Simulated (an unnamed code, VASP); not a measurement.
# The cost of calculations on RbNaO

The system is a crystal of composition RbNaO. A run at the r²SCAN level (6 atoms, 3×3×2 k mesh) finished in 60 s in VASP, with 1 MPI rank on an Intel Xeon 6975P-C (Granite Rapids).

Cell: 6 atoms, space group P4/nmm, edges of 4.050, 4.050 and 6.494 Å, angles of 90°, 17.75 Å³ per atom. Single point with forces, stress and field gradients, computed with VASP 6.6.1. Settings: plane waves to 580 eV with PAW (Na_pv, O, Rb_sv); a 3×3×2 k mesh; no spin polarisation. r²SCAN took 60 s with 1 MPI rank on an Intel Xeon 6975P-C (Granite Rapids). Result: gap 2.94 eV, pressure 0.1 GPa, largest force 0.023 eV/Å.

The time of r²SCAN includes a first step with PBE, which took 13 s.

The cell is the same as above. Single point with forces and stress, run with the unnamed code. Settings: plane waves to 420 eV with PAW; a 4×4×4 k mesh; no spin polarisation; PBE. Result: gap 2.31 eV, pressure 2.3 GPa, largest force 0.102 eV/Å.

Each step of the r²SCAN run was launched with `mpirun -np 1 vasp_std > vasp.out`.

Each time is the wall time of a single run on a shared host, where other jobs can slow it. The unnamed code was a development build of December 2026. Gaps are read on the k mesh, which can miss the band edges. The results hold for the settings shown, and need not be converged.
